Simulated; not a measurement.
# The cost of calculations on SnNH3F

SnNH3F has 6 atoms, and is taken here with a charge of +1 and with spin multiplicity 1. A run at the r²SCAN-D4/def2-SVP level (69 basis functions) needed 0.76 s, on 1 thread of an Intel Xeon 6975P-C (Granite Rapids). Every run below took under ten seconds.

Neighbour distances: Sn–N 2.03 Å, F–H 0.95 Å, N–H 1.02 Å. No bond of normal length joins HF and SnNH2, which come within 2.61 Å. Single points, computed with an electronic-structure code. Hardware for each run: 1 thread of an Intel Xeon 6975P-C (Granite Rapids).

| Method | Basis | Energy (hartree) | HOMO–LUMO gap (eV) | Wall time | Notes |
| --- | --- | --- | --- | --- | --- |
| r²SCAN-D4 | def2-SVP (69 functions) | −370.33980 | 3.65 | 0.76 s | no search from other starts; core potential |
| HF | STO-3G (40 functions) | −6116.63352 | – | 0.30 s |  |

No cost ratio is given, since the runs differ in settings.

The r²SCAN-D4/def2-SVP run was launched with `dft run input.yaml --threads 1 --pin off --max-ram 2610MiB --events-out events.jsonl --progress --plain --runs-dir runs`.

Times are wall-clock times, each measured once on a shared host, where other jobs can slow it. The times of the program are those of a development build of December 2026. Unless noted, its times include a search for a lower state from other starts. Results belong to these settings; their convergence is not shown here.
